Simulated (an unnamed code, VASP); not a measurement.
# Rb3SbCl6: results and run times by method

The system is a crystal of composition Rb3SbCl6. A relaxation of cell and atoms at the r²SCAN+rVV10 level (10 atoms, 4×4×4 k mesh) needed 53 s in the unnamed code, on 4 threads of an Arm Neoverse V2.

Starting cell: 10 atoms, space group R-3, edges of 7.752 Å, angles of 62.8°, 34.98 Å³ per atom. Relaxation of cell and atoms, computed with the unnamed code. Settings: plane waves to 500 eV with PAW; a 4×4×4 k mesh; no spin polarisation. r²SCAN+rVV10 took 53 s on 4 threads of an Arm Neoverse V2. Result: relaxed volume 34.37 Å³/atom, gap 3.75 eV.

The cell is the same as at the start above. Single point with forces, stress and fields on a grid, run with VASP 6.6.1. Settings: plane waves to 500 eV with PAW (Cl, Rb_sv, Sb); a 4×4×4 k mesh; no spin polarisation; PBEsol. Result: gap 3.37 eV, pressure 0.0 GPa, largest force 0.014 eV/Å.

The r²SCAN+rVV10 run was launched with `dft run input.yaml --threads 4 --pin off --max-ram 4608MiB --backend cpu --events-out ev --progress --plain --runs-dir out`.

Times are wall-clock times, each measured once on a host shared with other jobs, which makes it rough. The times of the unnamed code are those of a development build of December 2026. Gaps are read on the k mesh, which can miss the band edges. Results belong to these settings; their convergence is not shown here.
